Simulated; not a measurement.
How long does CCSD(T) take for C2H9AsSi?

C2H9AsSi (SMILES C[AsH]C[SiH3]) has 13 atoms, and is taken here as neutral and with spin multiplicity 1. A run at the CCSD(T)/def2-TZVPP level (278 basis functions) finished in 4.1 min, on 4 threads of a virtual AMD Turin. Every run below took under five minutes.

Neighbour distances include: C–As 1.97 to 1.98 Å, Si–C 1.87 Å, As–H 1.53 Å, Si–H 1.49 Å. Single points, run with an electronic-structure code. Each one ran with 4 threads of a virtual AMD Turin.

Method      Basis                       Energy (hartree)  Correlation energy (hartree)  HOMO–LUMO gap (eV)  Dipole (D)  Wall time  Notes
LDA         def2-TZVPP (278 functions)  −2601.77555       –                             5.24                –           2.3 s
revPBE-D4   def2-TZVPP (278 functions)  −2606.79328       –                             5.38                –           3.3 s
B97M-V      def2-TZVPP (278 functions)  −2606.54530       –                             5.78                –           12 s
r²SCAN-D4   def2-TZVPP (278 functions)  −2606.94208       –                             5.93                1.59        6.0 s      also forces
HSE06-D4    def2-TZVPP (278 functions)  −2606.52783       –                             6.44                –           6.0 s
PBE0-D4     def2-TZVPP (278 functions)  −2606.53907       –                             7.21                –           6.0 s
r²SCANh-D4  def2-TZVPP (278 functions)  −2606.93294       –                             6.61                –           8.0 s
B2PLYP      def2-TZVPP (278 functions)  −2606.45147       –                             –                   –           9.0 s      16 frozen orbitals
MP2         def2-QZVPP (543 functions)  −2605.27931       −1.07727                      –                   –           28 s       16 frozen orbitals
RPA@PBE     def2-TZVPP (278 functions)  −2605.39210       −1.30767                      –                   –           4.5 s      16 frozen orbitals
CCSD(T)     def2-TZVPP (278 functions)  −2604.99118       −0.84739                      –                   –           4.1 min    16 frozen orbitals

At the same numerical settings on the same kind of machine, B2PLYP/def2-TZVPP took about 3.9 times as long as LDA/def2-TZVPP, RPA@PBE/def2-TZVPP about 2.0 times and CCSD(T)/def2-TZVPP about 110 times. No ratio to LDA/def2-TZVPP is drawn for r²SCAN-D4/def2-TZVPP or MP2/def2-QZVPP, since the runs differ in settings.

Times are wall-clock times, each measured once on a host shared with other jobs, which makes it rough. The times of the program are those of a development build of December 2026. Unless noted, its times include a search for a lower state from other starts. The results hold for the settings shown, and need not be converged.
